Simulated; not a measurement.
# Timings for Ga2H3OF: PBE0, CCSD(T) and more

Ga2H3OF has 7 atoms, and is taken here as neutral and with spin multiplicity 1. A run at the CCSD(T)/def2-SVP level (107 basis functions) finished in 6.0 s, on 2 threads of an Intel Xeon 6975P-C (Granite Rapids). Every run below took under ten seconds.

Neighbour distances: Ga–F 1.92 to 2.03 Å, Ga–O 1.94 to 2.02 Å, Ga–H 1.56 Å, O–H 0.97 Å. Single points, run with an electronic-structure code. Each one ran with 2 threads of an Intel Xeon 6975P-C (Granite Rapids).

| Method | Basis | Energy (hartree) | Correlation energy (hartree) | HOMO–LUMO gap (eV) | Dipole (D) | Wall time | Notes |
| --- | --- | --- | --- | --- | --- | --- | --- |
| PBE0 | def2-TZVPD (215 functions) | −4026.08754 | – | 5.94 | 2.40 | 5.1 s | also forces |
| MP2 | def2-TZVPP (200 functions) | −4023.68627 | −0.94149 | – | – | 3.0 s | 20 frozen orbitals |
| CCSD(T) | def2-SVP (107 functions) | −4022.84762 | −0.81759 | – | – | 6.0 s | 20 frozen orbitals |

No ratio to PBE0/def2-TZVPD is drawn for MP2/def2-TZVPP or CCSD(T)/def2-SVP, since the runs differ in settings.

The CCSD(T)/def2-SVP run was launched with `dft run input.yaml --threads 2 --pin off --max-ram 4350MiB --events-out events.jsonl --progress --plain --runs-dir runs`.

Times are wall-clock times, each measured once on a shared host, where other jobs can slow it. The times of the program are those of a development build of December 2026. Unless noted, its times include a search for a lower state from other starts. Results belong to these settings; their convergence is not shown here.
